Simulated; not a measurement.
# How long does CCSD(T) take for C5H6Cl2F2?

C5H6Cl2F2 (SMILES FC(F)(Cl)CCC=CCl) has 15 atoms, and is taken here as neutral and with spin multiplicity 1. A run at the CCSD(T)/def2-SVP level (164 basis functions) took 86 s, on 4 threads of an Arm Neoverse V1. Every run below took under five minutes.

Neighbour distances: C–Cl 1.74 to 1.81 Å, C–F 1.34 to 1.35 Å, C–C 1.33 to 1.53 Å, C–H 1.09 to 1.10 Å. Single points, computed with an electronic-structure code. Each run used 4 threads of an Arm Neoverse V1.
- PBE0 (def2-SVPD, 248 functions; also forces): 11 s; energy −1312.95169 hartree, HOMO–LUMO gap 7.08 eV, dipole 0.54 D
- MP2 (def2-TZVPP, 385 functions; 17 frozen orbitals): 23 s; energy −1312.57217 hartree, correlation energy −1.69557 hartree
- CCSD(T) (def2-SVP, 164 functions; 17 frozen orbitals): 86 s; energy −1311.51894 hartree, correlation energy −1.42420 hartree

No ratio to PBE0/def2-SVPD is drawn for MP2/def2-TZVPP or CCSD(T)/def2-SVP, since the runs differ in settings.

Another geometry was used too. Neighbour distances: C–Cl 1.72 to 1.79 Å, C–F 1.35 Å, C–C 1.32 to 1.53 Å, C–H 1.08 to 1.09 Å. Single point, run with an electronic-structure code. Settings: def2-SVP (164 functions); no search from other starts. r²SCAN-D4 took 2.9 s on 4 threads of an Arm Neoverse V1. Result: energy −1313.37625 hartree.

The CCSD(T)/def2-SVP run was launched with `dft run input.yaml --threads 4 --pin off --max-ram 7830MiB --events-out events.jsonl --progress --plain --runs-dir runs`.

Times are wall-clock times, each measured once on a shared host, where other jobs can slow it. The times of the program are those of a development build of December 2026. Unless noted, its times include a search for a lower state from other starts. Results belong to these settings; their convergence is not shown here.
